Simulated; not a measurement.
# Timings for CH5FOSn: PBE, MP2 and more

CH5FOSn has 9 atoms, and is taken here with a charge of −1 and with spin multiplicity 2. A run at the MP2/def2-SVP level (93 basis functions) needed 2.2 s, on 1 thread of an Arm Neoverse V2.

Neighbour distances include: Sn–O 2.16 Å, C–F 1.43 Å, C–O 1.32 Å, Sn–H 1.78 to 1.87 Å. Single points, computed with an electronic-structure code. Settings: def2-SVP (93 functions); unrestricted; core potential. Each run used 1 thread of an Arm Neoverse V2.

| Method | Energy (hartree) | Correlation energy (hartree) | Wall time | Notes |
| --- | --- | --- | --- | --- |
| PBE | −430.04408 | – | 3.9 s |  |
| HF | −428.20146 | – | 1.9 s |  |
| B3LYP | −430.35585 | – | 5.7 s |  |
| MP2 | −428.83510 | −0.63363 | 2.2 s | 7 frozen orbitals |

No ratio to PBE is drawn for B3LYP or MP2, because of searches for a lower state.

The MP2 run was launched with `dft run run.yaml --threads 1 --pin off --max-ram 3480MiB --events-out events.jsonl --progress --plain --runs-dir runs`.

Times are wall-clock times, each measured once on a shared host, where other jobs can slow it. The times of the program are those of a development build of December 2026. Unless noted, its times include a search for a lower state from other starts. Results belong to these settings; their convergence is not shown here.
